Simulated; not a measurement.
# What PBE and CCSD(T) cost for GeH2OBr

GeH2OBr has 5 atoms, and is taken here with a charge of +1 and with spin multiplicity 1. A run at the CCSD(T)/def2-TZVPP level (155 basis functions) took 25 s, on 2 threads of an Arm Neoverse V2. Every run below took under a minute.

Neighbour distances: O–Br 1.86 Å, Ge–O 1.98 Å, Ge–H 1.58 Å, O–H 0.97 Å. Single points, computed with an electronic-structure code. Settings: def2-TZVPP (155 functions). Each run used 2 threads of an Arm Neoverse V2.

| Method | Energy (hartree) | Correlation energy (hartree) | HOMO–LUMO gap (eV) | Wall time | Notes |
| --- | --- | --- | --- | --- | --- |
| PBE-D4 | −4726.49514 | – | – | 2.1 s |  |
| r²SCAN-D4 | −4727.19733 | – | – | 4.0 s |  |
| B3LYP-D4 | −4727.35184 | – | – | 3.0 s |  |
| PBE0-D4 | −4726.62565 | – | 4.30 | 3.0 s |  |
| ωB97M-V | −4726.98693 | – | – | 10 s |  |
| CCSD(T) | −4724.28827 | −0.77585 | – | 25 s | 19 frozen orbitals |

On like hardware and at like settings, r²SCAN-D4 took about 1.9 times as long as PBE-D4, ωB97M-V about 4.9 times and CCSD(T) about 12 times.

The CCSD(T) run was launched with `dft run in.yaml --threads 2 --pin off --events-out ev --progress --plain --max-ram 4352MiB`.

Each time is the wall time of a single run on a shared host, where other jobs can slow it. The program was a development build of December 2026, and later builds may differ in speed. Unless noted, its times include a search for a lower state from other starts. Results belong to these settings; their convergence is not shown here.
